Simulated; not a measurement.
Timings for C2H7CaSn: HF and r²SCAN

C2H7CaSn has 11 atoms, and is taken here with a charge of +1 and with spin multiplicity 1. A run at the r²SCAN-D4/def2-SVP level (113 basis functions) finished in 3.3 s, on 2 threads of an Arm Neoverse V1.

Neighbour distances: Ca–C 2.81 to 2.92 Å, C–C 1.32 Å, Ca–H 1.71 Å, C–H 1.09 to 1.10 Å. No bond of normal length joins C2H5Ca, Sn, H and H, which come within 2.19 Å. Single points, run with an electronic-structure code. Each one ran with 2 threads of an Arm Neoverse V1.

Method     Basis                     Energy (hartree)  Wall time  Notes
r²SCAN-D4  def2-SVP (113 functions)  −971.82151        3.3 s      no search from other starts; core potential
HF         STO-3G (57 functions)     −6711.77491       0.50 s

No ratio is drawn from the two times, since the runs differ in settings.

The r²SCAN-D4/def2-SVP run was launched with:
    dft run input.yaml --threads 2 --pin off --max-ram 4350MiB --events-out events.jsonl --progress --plain --runs-dir runs

Each time is the wall time of a single run on a shared host, where other jobs can slow it. The program was a development build of December 2026, and later builds may differ in speed. Unless noted, its times include a search for a lower state from other starts. Results belong to these settings; their convergence is not shown here.
